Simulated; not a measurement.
How long does CCSD(T) take for CH5AlOSe?

CH5AlOSe has 9 atoms, and is taken here as neutral and with spin multiplicity 1. A run at the CCSD(T)/def2-TZVPP level (222 basis functions) needed 82 s, on 4 threads of an Arm Neoverse V2. Every run below took under five minutes.

Neighbour distances include: Al–Se 2.56 Å, C–Se 2.20 Å, Al–C 1.97 Å, C–O 1.36 Å. Single points, computed with an electronic-structure code. Each one ran with 4 threads of an Arm Neoverse V2.

Method     Basis                       Energy (hartree)  Correlation energy (hartree)  HOMO–LUMO gap (eV)  Dipole (D)  Wall time  Notes
PBE-D4     def2-TZVPP (222 functions)  −2759.72741       –                             4.31                3.18        1.9 s      also forces
r²SCAN-D4  def2-TZVPP (222 functions)  −2760.25545       –                             4.79                3.22        3.9 s      also forces
B3LYP-D4   def2-TZVPP (222 functions)  −2760.42738       –                             5.91                3.11        3.3 s      also forces
PBE0-D4    def2-TZVPP (222 functions)  −2759.82919       –                             6.37                –           2.3 s
ωB97X-V    def2-TZVPP (222 functions)  −2760.05132       –                             10.61               –           6.5 s
B2PLYP     def2-TZVPP (222 functions)  −2759.76690       –                             –                   –           4.0 s      16 frozen orbitals
MP2        def2-QZVPP (423 functions)  −2758.60072       −1.11297                      –                   –           15 s       16 frozen orbitals
CCSD(T)    def2-TZVPP (222 functions)  −2758.26387       −0.83593                      –                   –           82 s       16 frozen orbitals

With matching settings and hardware, r²SCAN-D4/def2-TZVPP took about 2.0 times as long as PBE-D4/def2-TZVPP, and B3LYP-D4/def2-TZVPP about 1.7 times. No ratio to PBE-D4/def2-TZVPP is drawn for the other higher levels, since the runs differ in settings.

The CCSD(T)/def2-TZVPP run was launched with:
    dft run in.yaml --threads 4 --pin off --events-out ev --progress --plain --max-ram 10444MiB

Times are wall-clock times, each measured once on a host shared with other jobs, which makes it rough. The times of the program are those of a development build of December 2026. Unless noted, its times include a search for a lower state from other starts. The results hold for the settings shown, and need not be converged.
